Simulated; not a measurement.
# TaW6Ge at 2 levels of theory: results, times and hardware

The system is a crystal of composition TaW6Ge. A run at the r²SCAN level (8 atoms, 6×6×6 k mesh) needed 23 s, on 1 thread of an Arm Neoverse V2. Every run below took under a minute.

Cell: 8 atoms, space group Pm-3, edges of 5.076 Å, angles of 90°, 16.34 Å³ per atom. Single points with forces and stress, computed with an electronic-structure code. Settings: no spin polarisation. Each one ran with 1 thread of an Arm Neoverse V2.
- PBE (plane waves to 420 eV with PAW; 4×4×4 mesh): 4.6 s; no gap, pressure 0.3 GPa, largest force 0.129 eV/Å
- r²SCAN (plane waves to 500 eV with PAW; 6×6×6 mesh): 23 s; no gap, pressure −4.5 GPa, largest force 0.003 eV/Å

No cost ratio is given, since the runs differ in settings.

The r²SCAN run was launched with `dft run input.yaml --threads 1 --pin off --max-ram 2560MiB --backend cpu --events-out ev --progress --plain --runs-dir out`.

Each time is the wall time of a single run on a shared host, where other jobs can slow it. The times of the program are those of a development build of December 2026. The results hold for the settings shown, and need not be converged.
